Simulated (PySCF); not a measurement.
The cost of calculations on C4H2N2SSe

C4H2N2SSe (SMILES N#Cc1cc([SeH])ns1) has 10 atoms, and is taken here as neutral and with spin multiplicity 1. A run at the B3LYP/def2-SVP level (144 basis functions) finished in 8.5 s in PySCF, on 1 thread of an Arm Neoverse V2. Every run below took under a minute.

Neighbour distances include: C–Se 1.89 Å, N–S 1.62 Å, C–S 1.74 Å, C–N 1.15 to 1.31 Å. NMR calculation, computed with PySCF 2.14.0 (with in-house routines). Settings: pcSseg-1 (177 functions); density fitting; continuum solvent, benzene. ωB97X-D took 30 s on 1 thread of an Arm Neoverse V2. Result: mean C shielding 42.7 ppm, mean H shielding 25.70 ppm, HOMO–LUMO gap 7.99 eV.

The geometry is the same as above. Single point, computed with PySCF 2.14.0 (with in-house routines). Settings: def2-SVP (144 functions); density fitting; continuum solvent, benzene. B3LYP took 8.5 s on 1 thread of an Arm Neoverse V2. Result: energy −3062.26603 hartree, HOMO–LUMO gap 4.22 eV, dipole 2.78 D.

Times are wall-clock times, each measured once on a shared host, where other jobs can slow it. The results hold for the settings shown, and need not be converged.
